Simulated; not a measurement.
# Timings for C7H7CoO3: PBE and PBE0

C7H7CoO3 has 18 atoms, and is taken here with a charge of −1 and with spin multiplicity 2. A run at the PBE0-D4/def2-TZVP level (397 basis functions) took 22 s, on one NVIDIA H100 GPU and 2 threads of an AMD EPYC 7R13 (Zen 3), building on an earlier run.

Neighbour distances: Co–C 1.75 to 2.25 Å, C–O 1.18 Å, C–C 1.41 to 1.52 Å, C–H 1.10 to 1.12 Å. Single points, run with an electronic-structure code. Settings: def2-TZVP (397 functions); unrestricted; no search from other starts; started from an earlier run. Each run used one NVIDIA H100 GPU and 2 threads of an AMD EPYC 7R13 (Zen 3).

| Method | Energy (hartree) | Wall time |
| --- | --- | --- |
| PBE-D4 | −1878.96131 | 18 s |
| PBE0-D4 | −1878.88229 | 22 s |

No cost ratio is given, because of a start from an earlier run. The highest filled level lies above zero in at least one run, where the extra charge is then held only by the finite basis.

The PBE0-D4 run was launched with `dft run in.yaml --threads 2 --pin off --events-out ev --progress --plain --max-ram 32768MiB --backend cuda --devices 0, --max-vram 18GiB`.

Each time is the wall time of a single run on a host shared with other jobs, which makes it rough. Other jobs may have used the GPU too. The times of the program are those of a development build of December 2026. The results hold for the settings shown, and need not be converged.
